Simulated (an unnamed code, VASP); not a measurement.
# How long does r²SCAN take for KMgI3?

The system is a crystal of composition KMgI3. A relaxation of cell and atoms at the r²SCAN+rVV10 level (10 atoms, 4×4×4 k mesh) took 79 s in the unnamed code, on 4 threads of an Arm Neoverse N1.

Starting cell: 10 atoms, space group Pm-3m, edges of 8.138 Å, angles of 60°, 38.12 Å³ per atom. Relaxation of cell and atoms, computed with the unnamed code. Further output: fields on a grid. Settings: plane waves to 500 eV with PAW; a 4×4×4 k mesh; no spin polarisation. r²SCAN+rVV10 took 79 s on 4 threads of an Arm Neoverse N1. Result: relaxed volume 38.25 Å³/atom, gap 1.88 eV.

The cell is the same as at the start above. Single point, run with VASP 6.6.1. Settings: plane waves to 600 eV with PAW (I, K_sv, Mg); a 4×4×4 k mesh; no spin polarisation. PBEsol result: gap 1.22 eV, pressure 0.0 GPa.

The r²SCAN+rVV10 run was launched with `dft run input.yaml --threads 4 --pin off --max-ram 4608MiB --backend cpu --events-out ev --progress --plain --runs-dir out`.

Each time is the wall time of a single run on a shared host, where other jobs can slow it. The unnamed code was a development build of December 2026, and later builds may differ in speed. Gaps are read on the k mesh, which can miss the band edges. The results hold for the settings shown, and need not be converged.
